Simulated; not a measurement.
# How long does RPA@HF take for CH7FGeOSi?

CH7FGeOSi has 12 atoms, and is taken here with a charge of −1 and with spin multiplicity 2. A run at the RPA@HF/def2-TZVPD level (277 basis functions) needed 2.1 min, on 4 threads of an Arm Neoverse V1. Every run below took under five minutes.

Neighbour distances include: Ge–Si 2.37 Å, Si–F 1.60 Å, Si–O 1.63 Å, C–O 1.41 Å. Single points, run with an electronic-structure code. Settings: unrestricted. Each one ran with 4 threads of an Arm Neoverse V1.
- r²SCAN0 (def2-mTZVPP, 165 functions; also forces): 1.9 min; energy −2583.80083 hartree
- RPA@HF (def2-TZVPD, 277 functions; 17 frozen orbitals): 2.1 min; energy −2581.91845 hartree, correlation energy −1.22646 hartree

No ratio is drawn from the two times, since the runs differ in settings.

The RPA@HF/def2-TZVPD run was launched with `dft run in.yaml --threads 4 --pin off --events-out ev --progress --plain --max-ram 11315MiB`.

Times are wall-clock times, each measured once on a host shared with other jobs, which makes it rough. The times of the program are those of a development build of December 2026. Unless noted, its times include a search for a lower state from other starts. Results belong to these settings; their convergence is not shown here.
